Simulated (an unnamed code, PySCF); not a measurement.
# C5H10: results and run times by method

C5H10 has 15 atoms, and is taken here with a charge of +1 and with spin multiplicity 2. A run at the M06-2X/def2-TZVP level (215 basis functions) finished in PySCF, on 1 thread of an Intel Xeon 6975P-C (Granite Rapids).

Neighbour distances: C–C 1.33 to 1.50 Å, C–H 1.09 to 1.10 Å. Single points, computed with the unnamed code. Settings: 3-21G (65 functions); unrestricted. Hardware for each run: 1 thread of an Arm Neoverse V2.
- MP2 (5 frozen orbitals): 0.70 s; energy −194.20511 hartree, correlation energy −0.42055 hartree
- CCSD (5 frozen orbitals): 7.8 s; energy −194.26574 hartree, correlation energy −0.48118 hartree
- CCSD(T) (5 frozen orbitals): 13 s; energy −194.27825 hartree, correlation energy −0.49370 hartree

No ratio to MP2 is drawn for CCSD or CCSD(T), because of searches for a lower state. MP2 gives 85 % of the correlation energy of CCSD(T).

Another geometry was used too. Neighbour distances: C–C 1.33 to 1.50 Å, C–H 1.08 to 1.09 Å. Single points, computed with PySCF 2.14.0 (with in-house routines). Settings: def2-TZVP (215 functions); unrestricted; density fitting. Each run used 1 thread of an Intel Xeon 6975P-C (Granite Rapids).
- BP86-D3(BJ): energy −196.29854 hartree
- M06-2X: energy −196.18048 hartree

The CCSD(T)/3-21G run was launched with `dft run run.yaml --threads 1 --pin off --max-ram 3480MiB --events-out events.jsonl --progress --plain --runs-dir runs`.

Times are wall-clock times, each measured once on a shared host, where other jobs can slow it. The times of the unnamed code are those of a development build of December 2026. Unless noted, its times include a search for a lower state from other starts. The results hold for the settings shown, and need not be converged.
